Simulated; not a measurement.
# What PBE and PBE0 cost for Mg8O8

Mg8O8 has 16 atoms, and is taken here as neutral and with spin multiplicity 3, which need not be its ground state. A run at the PBE0-D4/def2-SVP level (256 basis functions) needed 92 s, on 4 threads of an Arm Neoverse V2. Every run below took under five minutes.

Neighbour distances: Mg–Mg 2.67 to 2.85 Å, Mg–O 1.85 to 2.11 Å. Single points, run with an electronic-structure code. Settings: def2-SVP (256 functions); unrestricted; no search from other starts. Each one ran with 4 threads of an Arm Neoverse V2.
- PBE-D4 (started from an earlier run): 81 s; energy −2200.58854 hartree
- PBE0-D4: 92 s; energy −2200.67257 hartree

No ratio is drawn from the two times, since the runs differ in settings.

The PBE0-D4 run was launched with `dft run in.yaml --threads 4 --pin off --events-out ev --progress --plain --max-ram 6963MiB`.

Times are wall-clock times, each measured once on a shared host, where other jobs can slow it. The program was a development build of December 2026, and later builds may differ in speed. The results hold for the settings shown, and need not be converged.
